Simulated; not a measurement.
# How long does r²SCAN take for Co3Br6?

Co3Br6 has 9 atoms, and is taken here as neutral and with spin multiplicity 6, which need not be its ground state. A run at the r²SCAN-D4/def2-SVP level (285 basis functions) needed 4.9 min, on 4 threads of an Arm Neoverse V2, building on an earlier run. Every run below took under ten minutes.

Neighbour distances: Co–Br 2.25 to 2.52 Å, Co–Co 2.44 to 2.50 Å. Single points, run with an electronic-structure code. Settings: unrestricted; no search from other starts. Each one ran with 4 threads of an Arm Neoverse V2.
- PBE-D4 (def2-SVP, 285 functions; started from an earlier run): 76 s; energy −19588.22040 hartree
- r²SCAN-D4 (def2-SVP, 285 functions; started from an earlier run): 4.9 min; energy −19591.16878 hartree
- HF (STO-3G, 162 functions): 2.3 min; energy −19367.61084 hartree

No ratio to PBE-D4/def2-SVP is drawn for r²SCAN-D4/def2-SVP, because of a start from an earlier run. ⟨S²⟩ of the unrestricted determinant reaches 13.25, against 8.75 for a pure spin state.

The r²SCAN-D4/def2-SVP run was launched with `dft run in.yaml --threads 4 --pin off --events-out ev --progress --plain --max-ram 6963MiB`.

Each time is the wall time of a single run on a shared host, where other jobs can slow it. The program was a development build of December 2026, and later builds may differ in speed. The results hold for the settings shown, and need not be converged.
